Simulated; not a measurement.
C6H4F2O: results and run times by method

C6H4F2O (SMILES O=C1C=CC=C(F)C1F) has 13 atoms, and is taken here as neutral and with spin multiplicity 1. A run at the CCSD(T)/def2-SVP level (146 basis functions) needed 46 s, on 4 threads of an Arm Neoverse V1.

Neighbour distances: C–F 1.33 to 1.37 Å, C–O 1.21 Å, C–C 1.34 to 1.55 Å, C–H 1.09 to 1.11 Å. Single points, run with an electronic-structure code. Each one ran with 4 threads of an Arm Neoverse V1.

Method   Basis                       Energy (hartree)  Correlation energy (hartree)  Wall time  Notes
MP2      def2-TZVPP (335 functions)  −505.07597        −1.64784                      13 s       9 frozen orbitals
CCSD(T)  def2-SVP (146 functions)    −504.23007        −1.39978                      46 s       9 frozen orbitals

No cost ratio is given, since the runs differ in settings.

Another geometry was used too. Neighbour distances: C–F 1.34 to 1.38 Å, C–O 1.21 Å, C–C 1.34 to 1.55 Å, C–H 1.08 to 1.10 Å. Single point, computed with an electronic-structure code. Settings: def2-SVP (146 functions); no search from other starts. r²SCAN-D4 took 2.2 s on 4 threads of an Arm Neoverse V1. Result: energy −505.26836 hartree.

The CCSD(T)/def2-SVP run was launched with:
    dft run input.yaml --threads 4 --pin off --max-ram 7830MiB --events-out events.jsonl --progress --plain --runs-dir runs

Times are wall-clock times, each measured once on a shared host, where other jobs can slow it. The program was a development build of December 2026, and later builds may differ in speed. Unless noted, its times include a search for a lower state from other starts. The results hold for the settings shown, and need not be converged.
